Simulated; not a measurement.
# How long does r²SCAN take for Si2HOF2?

Si2HOF2 (SMILES O[Si+]=[Si](F)F) has 6 atoms, and is taken here with a charge of +1 and with spin multiplicity 1. A run at the r²SCAN-D4/def2-SVP level (83 basis functions) needed 0.70 s, on 2 threads of an Intel Xeon 6975P-C (Granite Rapids). Every run below took under ten seconds.

Neighbour distances: Si–Si 2.34 Å, Si–F 1.58 to 1.59 Å, Si–O 1.57 Å, O–H 0.96 Å. Single points, computed with an electronic-structure code. Hardware for each run: 2 threads of an Intel Xeon 6975P-C (Granite Rapids).
- r²SCAN-D4 (def2-SVP, 83 functions; no search from other starts): 0.70 s; energy −853.70524 hartree, HOMO–LUMO gap 2.56 eV
- HF (STO-3G, 34 functions): 0.12 s; energy −841.53703 hartree

No ratio is drawn from the two times, since the runs differ in settings.

The r²SCAN-D4/def2-SVP run was launched with `dft run input.yaml --threads 2 --pin off --max-ram 4350MiB --events-out events.jsonl --progress --plain --runs-dir runs`.

Each time is the wall time of a single run on a host shared with other jobs, which makes it rough. The program was a development build of December 2026, and later builds may differ in speed. Unless noted, its times include a search for a lower state from other starts. Results belong to these settings; their convergence is not shown here.
